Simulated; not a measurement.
# Timings for C31H19F3O5: PBE, PBE0 and more

C31H19F3O5 (SMILES COc1ccc(-c2ccc(-c3ccc(-c4ccc(-c5ccc(-c6ccc(C(F)=C(F)F)cc6)o5)o4)o3)o2)cc1) has 58 atoms, and is taken here as neutral and with spin multiplicity 1. A run at the PBE0-D4/def2-SVP level (641 basis functions) finished in 4.5 s, on one NVIDIA H100 GPU and 2 threads of an AMD EPYC 7R13 (Zen 3), building on an earlier run. Every run below took under ten seconds.

Neighbour distances: C–F 1.31 to 1.35 Å, C–O 1.35 to 1.41 Å, C–C 1.35 to 1.46 Å, C–H 1.09 to 1.10 Å. Single points, run with an electronic-structure code. Settings: no search from other starts; density fitting. Hardware for each run: one NVIDIA H100 GPU and 2 threads of an AMD EPYC 7R13 (Zen 3).

| Method | Basis | Energy (hartree) | HOMO–LUMO gap (eV) | Dipole (D) | Wall time | Notes |
| --- | --- | --- | --- | --- | --- | --- |
| PBE-D4 | def2-SVP (641 functions) | −1864.90684 | 1.75 | 4.43 | 5.5 s | started from an earlier run; also forces |
| r²SCAN-D4 | def2-SVP (641 functions) | −1865.98688 | 1.87 | 4.76 | 7.0 s | started from an earlier run; also forces |
| HF | 6-31G* (584 functions) | −1857.47186 | – | – | 5.5 s |  |
| PBE0-D4 | def2-SVP (641 functions) | −1864.96318 | 3.05 | – | 4.5 s | started from an earlier run |

No ratio to PBE-D4/def2-SVP is drawn for r²SCAN-D4/def2-SVP or PBE0-D4/def2-SVP, because of different settings or a start from an earlier run.

The PBE0-D4/def2-SVP run was launched with `dft run in.yaml --threads 2 --pin off --events-out ev --progress --plain --max-ram 32768MiB --backend cuda --devices 0, --max-vram 18GiB`.

Each time is the wall time of a single run on a shared host, where other jobs can slow it. Other jobs may have used the GPU too. The program was a development build of December 2026, and later builds may differ in speed. Results belong to these settings; their convergence is not shown here.
